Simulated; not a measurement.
# What PBE and CCSD(T) cost for C2H9NSi2

C2H9NSi2 (SMILES CC1[SiH2]N1[SiH3]) has 14 atoms, and is taken here as neutral and with spin multiplicity 1. A run at the CCSD(T)/def2-TZVPP level (303 basis functions) finished in 11 min, on 4 threads of an Arm Neoverse V2.

Neighbour distances include: Si–N 1.70 to 1.71 Å, Si–C 1.84 Å, C–N 1.50 Å, C–C 1.51 Å. Single points, run with an electronic-structure code. Each run used 4 threads of an Arm Neoverse V2.

| Method | Basis | Energy (hartree) | Correlation energy (hartree) | HOMO–LUMO gap (eV) | Dipole (D) | Wall time | Notes |
| --- | --- | --- | --- | --- | --- | --- | --- |
| PBE-D4 | def2-TZVPP (303 functions) | −714.94504 | – | 4.65 | 1.18 | 3.2 s | also forces |
| r²SCAN-D4 | def2-TZVPP (303 functions) | −715.28936 | – | 5.19 | 1.25 | 6.0 s | also forces |
| PBE0-D4 | def2-TZVPP (303 functions) | −715.02150 | – | 6.75 | – | 3.6 s |  |
| ωB97M-V | def2-TZVPP (303 functions) | −715.30579 | – | 10.70 | 1.34 | 14 s | also forces |
| ωB97X-V | def2-TZVPP (303 functions) | −715.29310 | – | 11.08 | – | 9.0 s |  |
| B2PLYP | def2-TZVPP (303 functions) | −715.05788 | – | – | – | 6.5 s | 13 frozen orbitals |
| MP2 | def2-QZVPP (581 functions) | −714.23094 | −0.85346 | – | – | 28 s | 13 frozen orbitals |
| CCSD(T) | def2-TZVPP (303 functions) | −714.24375 | −0.89140 | – | – | 11 min | 13 frozen orbitals |

With matching settings and hardware, r²SCAN-D4/def2-TZVPP took about 1.9 times as long as PBE-D4/def2-TZVPP, and ωB97M-V/def2-TZVPP about 4.3 times. No ratio to PBE-D4/def2-TZVPP is drawn for the other higher levels, since the runs differ in settings.

The CCSD(T)/def2-TZVPP run was launched with `dft run in.yaml --threads 4 --pin off --events-out ev --progress --plain --max-ram 10444MiB`.

Each time is the wall time of a single run on a host shared with other jobs, which makes it rough. The program was a development build of December 2026, and later builds may differ in speed. Unless noted, its times include a search for a lower state from other starts. The results hold for the settings shown, and need not be converged.
